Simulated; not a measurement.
# Timings for C6H8OSi: r²SCAN, CCSD(T) and more

C6H8OSi (SMILES C=Cc1ccoc1[SiH3]) has 16 atoms, and is taken here as neutral and with spin multiplicity 1. A run at the CCSD(T)/def2-SVP level (156 basis functions) needed 25 s, on 2 threads of an Intel Xeon 6975P-C (Granite Rapids). Every run below took under a minute.

Neighbour distances include: Si–C 1.87 Å, C–O 1.35 to 1.37 Å, C–C 1.34 to 1.46 Å, Si–H 1.49 Å. Single points, computed with an electronic-structure code. Each run used 2 threads of an Intel Xeon 6975P-C (Granite Rapids).
- MP2 (def2-TZVPP, 371 functions; 12 frozen orbitals): 15 s; energy −597.04318 hartree, correlation energy −1.30817 hartree
- CCSD(T) (def2-SVP, 156 functions; 12 frozen orbitals): 25 s; energy −596.46285 hartree, correlation energy −1.17431 hartree

No cost ratio is given, since the runs differ in settings.

Another geometry was used too. Neighbour distances include: Si–C 1.87 Å, C–O 1.34 to 1.36 Å, C–C 1.33 to 1.45 Å, Si–H 1.46 to 1.47 Å. Single point, run with an electronic-structure code. Settings: def2-SVP (156 functions); no search from other starts. r²SCAN-D4 took 2.1 s on 2 threads of an Intel Xeon 6975P-C (Granite Rapids). Result: energy −597.59635 hartree, HOMO–LUMO gap 4.02 eV.

The CCSD(T)/def2-SVP run was launched with `dft run input.yaml --threads 2 --pin off --max-ram 5220MiB --events-out events.jsonl --progress --plain --runs-dir runs`.

Times are wall-clock times, each measured once on a host shared with other jobs, which makes it rough. The times of the program are those of a development build of December 2026. Unless noted, its times include a search for a lower state from other starts. Results belong to these settings; their convergence is not shown here.
